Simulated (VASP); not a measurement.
# How long does r²SCAN take for RuRh3N4?

The system is a crystal of composition RuRh3N4. A run at the r²SCAN level (8 atoms, 8×8×6 k mesh) needed 20 min in VASP, with 1 MPI rank on an AMD EPYC (Zen 5).

Cell: 8 atoms, space group Cmmm, edges of 3.856, 3.856 and 5.958 Å, angles of 90°, 11.08 Å³ per atom. Single points with forces and stress, run with VASP 6.6.1. Settings: an 8×8×6 k mesh; no spin polarisation.

| Method | Basis | Gap (eV) | Pressure (GPa) | Largest force (eV/Å) | Wall time | Hardware |
| --- | --- | --- | --- | --- | --- | --- |
| PBE | PAW (N, Rh_pv, Ru_pv), 600 eV | none | −0.2 | 0.009 | 5.2 min | 1 MPI rank, Intel Xeon |
| r²SCAN | PAW (N, Rh_pv, Ru_pv), 660 eV | none | −4.1 | 0.057 | 20 min | 1 MPI rank, AMD EPYC (Zen 5) |

No ratio is drawn from the two times, since the runs differ in hardware and settings. The time of r²SCAN includes a first step with PBE, which took 5.3 min.

Each step of the r²SCAN run was launched with `mpirun -np 1 vasp_std > vasp.out`.

Times are wall-clock times, each measured once on a host shared with other jobs, which makes it rough. Results belong to these settings; their convergence is not shown here.
